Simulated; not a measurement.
# Cu2Br at 9 levels of theory: results, times and hardware

Cu2Br has 3 atoms, and is taken here as neutral and with spin multiplicity 2. A run at the CCSD(T)/def2-TZVP level (138 basis functions) took 29 s, on 4 threads of an Arm Neoverse V2, building on an earlier run. Every run below took under a minute.

Neighbour distances: Cu–Br 2.40 Å, Cu–Cu 2.38 Å. Single points, computed with an electronic-structure code. Settings: def2-TZVP (138 functions); unrestricted; no search from other starts; started from an earlier run. Each one ran with 4 threads of an Arm Neoverse V2.

| Method | Energy (hartree) | Correlation energy (hartree) | Wall time | Notes |
| --- | --- | --- | --- | --- |
| LDA | −5846.17926 | – | 1.4 s |  |
| PBE-D4 | −5854.38644 | – | 2.8 s |  |
| B97M-V | −5854.10646 | – | 11 s |  |
| r²SCAN-D4 | −5855.20908 | – | 7.0 s |  |
| HF | −5850.33964 | – | 2.4 s |  |
| B3LYP-D4 | −5855.38233 | – | 4.0 s |  |
| PBE0-D4 | −5854.46529 | – | 4.3 s |  |
| RPA@PBE | −5851.67216 | −1.45036 | 4.4 s | 27 frozen orbitals |
| CCSD(T) | −5851.38846 | −1.04881 | 29 s | 27 frozen orbitals |

No ratio to PBE-D4 is drawn for the higher levels, because of different settings or a start from an earlier run.

The CCSD(T) run was launched with `dft run in.yaml --threads 4 --pin off --events-out ev --progress --plain --max-ram 3916MiB`.

Each time is the wall time of a single run on a shared host, where other jobs can slow it. The times of the program are those of a development build of December 2026. The results hold for the settings shown, and need not be converged.
